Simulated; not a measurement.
# SiH3O2F: results and run times by method

SiH3O2F has 7 atoms, and is taken here as neutral and with spin multiplicity 1. A run at the CCSD(T)/def2-TZVPP level (177 basis functions) finished in 20 s, on 2 threads of an Intel Xeon 6975P-C (Granite Rapids). Every run below took under a minute.

Neighbour distances: Si–O 1.64 to 1.68 Å, F–H 0.94 Å, O–H 0.96 Å. No bond of normal length joins SiH2O2 and HF, which come within 1.71 Å. Single points, computed with an electronic-structure code. Hardware for each run: 2 threads of an Intel Xeon 6975P-C (Granite Rapids).

| Method | Basis | Energy (hartree) | Correlation energy (hartree) | HOMO–LUMO gap (eV) | Wall time | Notes |
| --- | --- | --- | --- | --- | --- | --- |
| LDA | def2-TZVPP (177 functions) | −538.91511 | – | – | 0.85 s |  |
| PBE-D4 | def2-TZVPP (177 functions) | −541.39248 | – | – | 1.2 s |  |
| B97M-V | def2-TZVPP (177 functions) | −541.62808 | – | – | 3.6 s |  |
| r²SCAN-D4 | def2-TZVPP (177 functions) | −541.64538 | – | – | 1.9 s |  |
| HF | STO-3G (27 functions) | −533.02859 | – | – | 0.15 s |  |
| B3LYP-D4 | def2-TZVPP (177 functions) | −541.82253 | – | – | 1.6 s |  |
| PBE0-D4 | def2-TZVPP (177 functions) | −541.41320 | – | 6.28 | 1.7 s |  |
| ωB97M-V | def2-TZVPP (177 functions) | −541.70632 | – | – | 4.0 s |  |
| B2PLYP | def2-TZVPP (177 functions) | −541.52749 | – | – | 3.2 s | 8 frozen orbitals |
| MP2 | def2-QZVPP (331 functions) | −540.99850 | −0.93205 | – | 12 s | 8 frozen orbitals |
| RPA@PBE | def2-TZVPP (177 functions) | −541.31276 | −1.31676 | – | 3.1 s | 8 frozen orbitals |
| CCSD(T) | def2-TZVPP (177 functions) | −540.94673 | −0.90158 | – | 20 s | 8 frozen orbitals |

With matching settings and hardware, B2PLYP/def2-TZVPP took about 2.5 times as long as PBE-D4/def2-TZVPP, RPA@PBE/def2-TZVPP about 2.5 times and CCSD(T)/def2-TZVPP about 16 times. No ratio to PBE-D4/def2-TZVPP is drawn for MP2/def2-QZVPP, since the runs differ in settings.

The CCSD(T)/def2-TZVPP run was launched with `dft run in.yaml --threads 2 --pin off --events-out ev --progress --plain --max-ram 4352MiB`.

Times are wall-clock times, each measured once on a shared host, where other jobs can slow it. The times of the program are those of a development build of December 2026. Unless noted, its times include a search for a lower state from other starts. Results belong to these settings; their convergence is not shown here.
